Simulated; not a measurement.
# GaNH4O: results and run times by method

GaNH4O has 7 atoms, and is taken here as neutral and with spin multiplicity 1. A geometry optimisation at the PBE0-D4/def2-SVP level (80 basis functions) finished in 2.1 min, on 1 thread of an Arm Neoverse N1. Every run below took under five minutes.

Neighbour distances at the start: Ga–N 1.86 Å, O–H 0.97 to 0.98 Å, N–H 1.02 Å. No bond of normal length joins GaNH2 and H2O, which come within 2.77 Å. Geometry optimisation, computed with an electronic-structure code. Settings: def2-SVP (80 functions). PBE0-D4 took 2.1 min on 1 thread of an Arm Neoverse N1. Result: energy −2056.50914 hartree, dipole 1.82 D.

Neighbour distances at the start: Ga–N 1.86 Å, O–H 0.97 to 0.99 Å, N–H 1.02 Å. No bond of normal length joins GaNH2 and H2O, which come within 2.77 Å. Geometry optimisation, computed with an electronic-structure code. Settings: def2-SVP (80 functions). r²SCAN-D4 took 33 s on 2 threads of an Intel Xeon Platinum 8488C (Sapphire Rapids). Result: energy −2056.82540 hartree, dipole 1.96 D.

The PBE0-D4 run was launched with `dft run input.yaml --threads 1 --pin off --max-ram 2048MiB --backend cpu --events-out ev --progress --plain --runs-dir out`.

Times are wall-clock times, each measured once on a host shared with other jobs, which makes it rough. The times of the program are those of a development build of December 2026. Unless noted, its times include a search for a lower state from other starts. The results hold for the settings shown, and need not be converged.
